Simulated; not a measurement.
# How long does RPA@PBE take for TiSe2?

TiSe2 has 3 atoms, and is taken here as neutral and with spin multiplicity 3, which need not be its ground state. A run at the RPA@PBE/def2-TZVP level (141 basis functions) took 3.2 s, on 4 threads of an Intel Xeon Platinum 8581C (Emerald Rapids), building on an earlier run. Every run below took under a minute.

Neighbour distances: Se–Se 2.39 Å, Ti–Se 2.41 Å. Single points, computed with an electronic-structure code. Settings: def2-TZVP (141 functions); unrestricted; no search from other starts; started from an earlier run. Each run used 4 threads of an Intel Xeon Platinum 8581C (Emerald Rapids).

| Method | Energy (hartree) | Correlation energy (hartree) | Wall time | Notes |
| --- | --- | --- | --- | --- |
| BLYP-D4 | −5652.71118 | – | 4.1 s |  |
| PBE-D4 | −5651.66535 | – | 4.3 s |  |
| r²SCAN-D4 | −5652.54655 | – | 11 s |  |
| PBE0-D4 | −5651.83060 | – | 6.5 s |  |
| r²SCANh-D4 | −5652.52864 | – | 14 s |  |
| ωB97M-V | −5652.26386 | – | 16 s |  |
| PBE-QIDH | −5651.05008 | – | 7.0 s | 23 frozen orbitals |
| MP2 | −5648.96452 | −0.79814 | 3.3 s | 23 frozen orbitals |
| RPA@PBE | −5649.33946 | −1.28784 | 3.2 s | 23 frozen orbitals |

No ratio to PBE-D4 is drawn for the higher levels, because of a start from an earlier run.

The RPA@PBE run was launched with `dft run in.yaml --threads 4 --pin off --events-out ev --progress --plain --max-ram 3916MiB`.

Times are wall-clock times, each measured once on a shared host, where other jobs can slow it. The program was a development build of December 2026, and later builds may differ in speed. The results hold for the settings shown, and need not be converged.
